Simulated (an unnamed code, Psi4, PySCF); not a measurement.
# The cost of calculations on ZnCl2

ZnCl2 has 3 atoms, and is taken here as neutral and with spin multiplicity 1. A run at the CCSD(T)/def2-TZVPP level (148 basis functions) needed 7.5 s in the unnamed code, on 4 threads of an Arm Neoverse N1, building on an earlier run.

Neighbour distances: Zn–Cl 2.09 Å. Single points, computed with the unnamed code. Settings: no search from other starts; started from an earlier run. Each run used 4 threads of an Arm Neoverse N1.

| Method | Basis | Energy (hartree) | Correlation energy (hartree) | HOMO–LUMO gap (eV) | Wall time | Notes |
| --- | --- | --- | --- | --- | --- | --- |
| PBE-D4 | def2-TZVP (122 functions) | −2699.29303 | – | 5.13 | 1.2 s |  |
| r²SCAN-D4 | def2-TZVP (122 functions) | −2699.86220 | – | 5.78 | 2.9 s |  |
| HF | def2-TZVP (122 functions) | −2696.95250 | – | 13.71 | 1.1 s |  |
| B3LYP-D4 | def2-TZVP (122 functions) | −2700.01784 | – | 6.84 | 1.6 s |  |
| LC-ωPBE | def2-TZVP (122 functions) | −2699.45448 | – | 12.51 | 1.6 s |  |
| r²SCAN0-D4 | def2-TZVP (122 functions) | −2699.81932 | – | 7.88 | 3.5 s |  |
| PBE-QIDH | def2-TZVP (122 functions) | −2698.94304 | – | – | 3.1 s | 19 frozen orbitals |
| MP2 | def2-TZVP (122 functions) | −2697.73198 | −0.77946 | – | 1.1 s | 19 frozen orbitals |
| RPA@PBE | def2-TZVP (122 functions) | −2698.00629 | −1.11534 | – | 2.1 s | 19 frozen orbitals |
| CCSD(T) | def2-TZVPP (148 functions) | −2697.83561 | −0.88258 | – | 7.5 s | 19 frozen orbitals |

No ratio to PBE-D4/def2-TZVP is drawn for the higher levels, because of different settings or a start from an earlier run.

Another geometry was used too. Neighbour distances: Zn–Cl 2.11 Å. Single points, computed with PySCF 2.14.0. Hardware for each run: 1 thread of an Arm Neoverse V2.

| Method | Basis | Energy (hartree) | Correlation energy (hartree) | HOMO–LUMO gap (eV) | Notes |
| --- | --- | --- | --- | --- | --- |
| G₀W₀@KT3 | 6-31G** (70 functions) | – | – | 11.02 | density fitting |
| CCSD(T) | cc-pV(D+d)Z (89 functions) | −2697.85078 | −0.86840 | – | 15 frozen orbitals |

The GW gap is that between quasiparticle levels.

Another geometry was used too. Neighbour distances: Zn–Cl 2.14 to 2.15 Å. Single points, computed with Psi4 1.11.

| Method | Basis | Energy (hartree) | Correlation energy (hartree) | HOMO–LUMO gap (eV) | Dipole (D) | Hardware | Notes |
| --- | --- | --- | --- | --- | --- | --- | --- |
| EDF1 | 6-31G** (77 functions) | −2700.10179 | – | 4.85 | 0.12 | 1 thread, Intel Xeon 6975P-C (Granite Rapids) | density fitting; Cartesian functions |
| r²SCAN | def2-SVPD (88 functions) | −2699.31205 | – | 5.40 | 0.12 | 1 thread, Intel Xeon 6975P-C (Granite Rapids) |  |
| HF | def2-SVPD (88 functions) | −2696.41603 | – | 13.04 | 0.16 | 1 thread, AMD EPYC 9R45 (Zen 5) | also forces |
| B3LYP | 6-31G* (77 functions) | −2699.61466 | – | 6.44 | 0.13 | 1 thread, Intel Xeon Platinum 8375C (Ice Lake) | Cartesian functions; also forces |
| MP2 | def2-SVPD (88 functions) | −2697.07338 | −0.65734 | – | – | 1 thread, AMD EPYC 9R45 (Zen 5) | 15 frozen orbitals |
| CCSD | def2-SVPD (88 functions) | −2697.06875 | −0.65272 | – | – | 1 thread, AMD EPYC 9R45 (Zen 5) | 15 frozen orbitals |

MP2/def2-SVPD gives 101 % of the correlation energy of CCSD/def2-SVPD.

The CCSD(T)/def2-TZVPP run was launched with `dft run in.yaml --threads 4 --pin off --events-out ev --progress --plain --max-ram 3916MiB`.

Each time is the wall time of a single run on a host shared with other jobs, which makes it rough. The times of the unnamed code are those of a development build of December 2026. Results belong to these settings; their convergence is not shown here.
